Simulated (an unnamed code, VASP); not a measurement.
# What r²SCAN cost for AgTlS

The system is a crystal of composition AgTlS. A relaxation of cell and atoms at the r²SCAN+rVV10 level (6 atoms, 6×6×4 k mesh) finished in 2.8 min in the unnamed code, on 2 threads of an Arm Neoverse N1.

Starting cell: 6 atoms, space group P4/nmm, edges of 4.142, 4.142 and 7.889 Å, angles of 90°, 22.55 Å³ per atom. Relaxation of cell and atoms, run with the unnamed code. Settings: plane waves to 500 eV with PAW; a 6×6×4 k mesh; no spin polarisation. r²SCAN+rVV10 took 2.8 min on 2 threads of an Arm Neoverse N1. Result: relaxed volume 23.11 Å³/atom, gap 0.79 eV.

The cell is the same as at the start above. Single point with forces and stress, run with VASP 6.6.1. Settings: plane waves to 500 eV with PAW (Ag, S, Tl_d); a 6×6×4 k mesh; no spin polarisation. PBEsol result: gap 0.39 eV, pressure −0.1 GPa, largest force 0.009 eV/Å.

The r²SCAN+rVV10 run was launched with `dft run input.yaml --threads 2 --pin off --max-ram 2211MiB --backend cpu --events-out ev --progress --plain --runs-dir out`.

Times are wall-clock times, each measured once on a shared host, where other jobs can slow it. The unnamed code was a development build of December 2026, and later builds may differ in speed. Gaps are read on the k mesh, which can miss the band edges. The results hold for the settings shown, and need not be converged.
